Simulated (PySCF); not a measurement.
# LiSi2H5OBr at 3 levels of theory: results, times and hardware

LiSi2H5OBr has 10 atoms, and is taken here with a charge of +1 and with spin multiplicity 1. A run at the M06-2X/def2-TZVP level (197 basis functions) finished in 31 s in PySCF, on 1 thread of an Intel Xeon at 2.7 GHz. Every run below took under a minute.

Neighbour distances include: Si–Br 2.26 Å, Li–Br 2.48 Å, Si–O 1.64 to 1.71 Å, Li–Si 2.95 Å. Single points, computed with PySCF 2.14.0 (with in-house routines). Settings: density fitting. Each one ran with 1 thread of an Intel Xeon at 2.7 GHz.

| Method | Basis | Energy (hartree) | HOMO–LUMO gap (eV) | Wall time |
| --- | --- | --- | --- | --- |
| B97-2 | pcseg-1 (111 functions) | −3239.15875 | 7.64 | 4.8 s |
| M06-2X | def2-TZVP (197 functions) | −3238.85509 | 9.31 | 31 s |
| ωB97X-D3(BJ) | def2-SVPD (164 functions) | −3238.27847 | 11.89 | 8.1 s |

No ratio to B97-2/pcseg-1 is drawn for M06-2X/def2-TZVP or ωB97X-D3(BJ)/def2-SVPD, since the runs differ in settings.

Times are wall-clock times, each measured once on a shared host, where other jobs can slow it. Results belong to these settings; their convergence is not shown here.
